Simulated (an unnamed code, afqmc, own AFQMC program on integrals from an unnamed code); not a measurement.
The cost of calculations on NaH2

NaH2 has 3 atoms, and is taken here with a charge of −1 and with spin multiplicity 1. A run at the full CI/aug-cc-pVTZ level (96 basis functions) needed 40 s in the unnamed code, on 1 thread of an Intel Xeon Platinum 8259CL (Cascade Lake).

Neighbour distances: Na–H 2.07 Å. The geometry need not be a minimum. Single points, computed with the unnamed code.

Method               Basis                       Energy (hartree)  Correlation energy (hartree)  HOMO–LUMO gap (eV)  Wall time  Hardware                                             Notes
PBE                  aug-cc-pVTZ (96 functions)  −163.33113        –                             1.64                1.6 s      1 thread, Intel Xeon Platinum 8259CL (Cascade Lake)
r²SCAN               aug-cc-pVTZ (96 functions)  −163.41946        –                             –                   2.7 s      1 thread, Intel Xeon Platinum 8259CL (Cascade Lake)
HF                   6-31G* (23 functions)       −163.12388        –                             7.84                0.12 s     1 thread, AMD EPYC 7B13 (Zen 3)                      scalar-relativistic
B3LYP                aug-cc-pVTZ (96 functions)  −163.48034        –                             –                   1.6 s      1 thread, Intel Xeon Platinum 8259CL (Cascade Lake)
PBE0                 aug-cc-pVTZ (96 functions)  −163.34536        –                             2.72                1.5 s      1 thread, Intel Xeon Platinum 8259CL (Cascade Lake)
ωB97M-V              aug-cc-pVTZ (96 functions)  −163.42942        –                             4.89                5.5 s      1 thread, Intel Xeon Platinum 8259CL (Cascade Lake)
B2PLYP               aug-cc-pVTZ (96 functions)  −163.32986        –                             –                   2.5 s      1 thread, Intel Xeon Platinum 8259CL (Cascade Lake)  5 frozen orbitals
MP2                  aug-cc-pVDZ (45 functions)  −162.99971        −0.05271                      –                   0.18 s     1 thread, AMD EPYC 7B13 (Zen 3)                      1 frozen orbital; no search from other starts
RPA@PBE              aug-cc-pVTZ (96 functions)  −163.08847        −0.14288                      –                   2.8 s      1 thread, Intel Xeon Platinum 8259CL (Cascade Lake)  5 frozen orbitals
FIC-NEVPT4(SD)(4,4)  cc-pVDZ (28 functions)      −163.00153        –                             –                   0.90 s     1 thread, Intel Xeon Platinum 8259CL (Cascade Lake)  frozen core
CCSD(T)              aug-cc-pVTZ (96 functions)  −163.02824        −0.07381                      –                   1.8 s      1 thread, Intel Xeon Platinum 8259CL (Cascade Lake)  5 frozen orbitals
BCCD(T)              aug-cc-pVTZ (96 functions)  −163.02825        −0.07381                      –                   3.4 s      1 thread, Intel Xeon Platinum 8259CL (Cascade Lake)  5 frozen orbitals
CCSDT(Q)             aug-cc-pVTZ (96 functions)  −163.02835        −0.07392                      –                   18 s       1 thread, Intel Xeon Platinum 8259CL (Cascade Lake)  5 frozen orbitals
full CI              aug-cc-pVDZ (45 functions)  −163.01671        –                             –                   11 s       1 × NVIDIA H100 + 1 thread, AMD EPYC 7R13 (Zen 3)    5 frozen orbitals
full CI              aug-cc-pVTZ (96 functions)  −163.02835        –                             –                   40 s       1 thread, Intel Xeon Platinum 8259CL (Cascade Lake)  5 frozen orbitals

At the same numerical settings on the same kind of machine, CCSD(T)/aug-cc-pVTZ took about 1.2 times as long as PBE/aug-cc-pVTZ, CCSDT(Q)/aug-cc-pVTZ about 11 times and full CI/aug-cc-pVTZ about 26 times. No ratio to PBE/aug-cc-pVTZ is drawn for MP2/aug-cc-pVDZ, FIC-NEVPT4(SD)(4,4)/cc-pVDZ or full CI/aug-cc-pVDZ, since the runs differ in hardware or settings. The highest filled level lies above zero in at least one run, where the extra charge is then held only by the finite basis. CCSDT(Q)/aug-cc-pVTZ lies 0.11 millihartree below CCSD(T)/aug-cc-pVTZ.

The geometry is the same as above. Single points, run with afqmc (an in-house AFQMC program). Settings: aug-cc-pVDZ (45 functions); 4 correlated electrons; integrals made beforehand.

Method    Energy (hartree)  Hardware                                            Notes
AFQMC/HF  −163.01945        1 thread, Arm Neoverse V2                           phaseless, with the HF trial state; statistical error 1.05 millihartree
AFQMC/HF  −163.01799        1 × NVIDIA H100 + 2 threads, AMD EPYC 7R13 (Zen 3)  phaseless, with the HF trial state; statistical error 0.51 millihartree

The full CI/aug-cc-pVTZ run was launched with:
    dft run in.yaml --threads 1 --pin off --events-out ev --progress --plain --max-ram 2393MiB

Each time is the wall time of a single run on a host shared with other jobs, which makes it rough. Other jobs may have used the GPU too. The times of the unnamed code are those of a development build of December 2026. Unless noted, its times include a search for a lower state from other starts. Results belong to these settings; their convergence is not shown here.
